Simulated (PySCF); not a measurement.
# C3H10BN: results and run times by method

C3H10BN (SMILES CBNCC) has 15 atoms, and is taken here as neutral and with spin multiplicity 1. An NMR calculation at the B3LYP/pcSseg-1 level (135 basis functions) took 8.6 s in PySCF, on 1 thread of an Arm Neoverse V2. Every run below took under a minute.

Neighbour distances include: C–N 1.45 Å, B–N 1.39 Å, C–C 1.52 Å, B–C 1.57 Å. NMR calculations, run with PySCF 2.14.0 (with in-house routines). Settings: pcSseg-1 (135 functions); density fitting. Each one ran with 1 thread of an Arm Neoverse V2.

| Method | Mean C shielding (ppm) | Mean H shielding (ppm) | HOMO–LUMO gap (eV) | Wall time |
| --- | --- | --- | --- | --- |
| BLYP | 149.2 | 29.41 | 6.17 | 13 s |
| PBE | 154.6 | 29.22 | 6.17 | 14 s |
| B3LYP | 154.0 | 29.47 | 7.99 | 8.6 s |
| LC-ωPBE | 165.2 | 29.43 | 13.53 | 16 s |
| PBE0 | 159.8 | 29.34 | 8.45 | 9.0 s |

With matching settings and hardware, B3LYP took about 0.63 times as long as PBE. A ratio under one can come from fewer iterations or a quieter host. No ratio to PBE is drawn for LC-ωPBE or PBE0, because of possibly different loads on the hosts.

Each time is the wall time of a single run on a host shared with other jobs, which makes it rough. Results belong to these settings; their convergence is not shown here.
